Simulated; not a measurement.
C4H7BN2: results and run times by method

C4H7BN2 (SMILES Bn1cc(C)cn1) has 14 atoms, and is taken here as neutral and with spin multiplicity 1. A run at the CCSD(T)/def2-SVP level (133 basis functions) needed 39 s, on 2 threads of an Arm Neoverse V2. Every run below took under a minute.

Neighbour distances include: N–N 1.38 Å, C–N 1.32 to 1.40 Å, C–C 1.38 to 1.50 Å, B–N 1.43 Å. Single points, run with an electronic-structure code. Hardware for each run: 2 threads of an Arm Neoverse V2.

Method   Basis                       Energy (hartree)  Correlation energy (hartree)  Wall time  Notes
MP2      def2-TZVPP (315 functions)  −290.37818        −1.15231                      14 s       7 frozen orbitals
CCSD(T)  def2-SVP (133 functions)    −289.94019        −1.03469                      39 s       7 frozen orbitals

No ratio is drawn from the two times, since the runs differ in settings.

Another geometry was used too. Neighbour distances include: N–N 1.36 Å, C–N 1.30 to 1.38 Å, C–C 1.36 to 1.49 Å, B–N 1.41 Å. Single point, computed with an electronic-structure code. Settings: def2-SVP (133 functions); no search from other starts. r²SCAN-D4 took 3.3 s on 2 threads of an Arm Neoverse V2. Result: energy −290.59966 hartree, HOMO–LUMO gap 4.30 eV.

The CCSD(T)/def2-SVP run was launched with:
    dft run input.yaml --threads 2 --pin off --max-ram 5220MiB --events-out events.jsonl --progress --plain --runs-dir runs

Times are wall-clock times, each measured once on a shared host, where other jobs can slow it. The times of the program are those of a development build of December 2026. Unless noted, its times include a search for a lower state from other starts. Results belong to these settings; their convergence is not shown here.
